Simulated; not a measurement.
# CuGe3Sb2I at 2 levels of theory: results, times and hardware

The system is a crystal of composition CuGe3Sb2I. A run at the r²SCAN level (7 atoms, 8×8×4 k mesh) needed 63 s, on 1 thread of an Intel Xeon Platinum 8259CL (Cascade Lake). Every run below took under five minutes.

Cell: 7 atoms, space group P4/mmm, edges of 3.838, 3.838 and 12.478 Å, angles of 90°, 26.26 Å³ per atom. Single points with forces and stress, computed with an electronic-structure code. Settings: no spin polarisation. Each run used 1 thread of an Intel Xeon Platinum 8259CL (Cascade Lake).
- PBE (plane waves to 420 eV with PAW; 6×6×2 mesh): 14 s; no gap, pressure 0.1 GPa, largest force 0.188 eV/Å
- r²SCAN (plane waves to 500 eV with PAW; 8×8×4 mesh): 63 s; no gap, pressure −1.5 GPa, largest force 0.127 eV/Å

No ratio is drawn from the two times, since the runs differ in settings.

The r²SCAN run was launched with `dft run input.yaml --threads 1 --pin off --max-ram 2560MiB --backend cpu --events-out ev --progress --plain --runs-dir out`.

Times are wall-clock times, each measured once on a host shared with other jobs, which makes it rough. The times of the program are those of a development build of December 2026. Results belong to these settings; their convergence is not shown here.
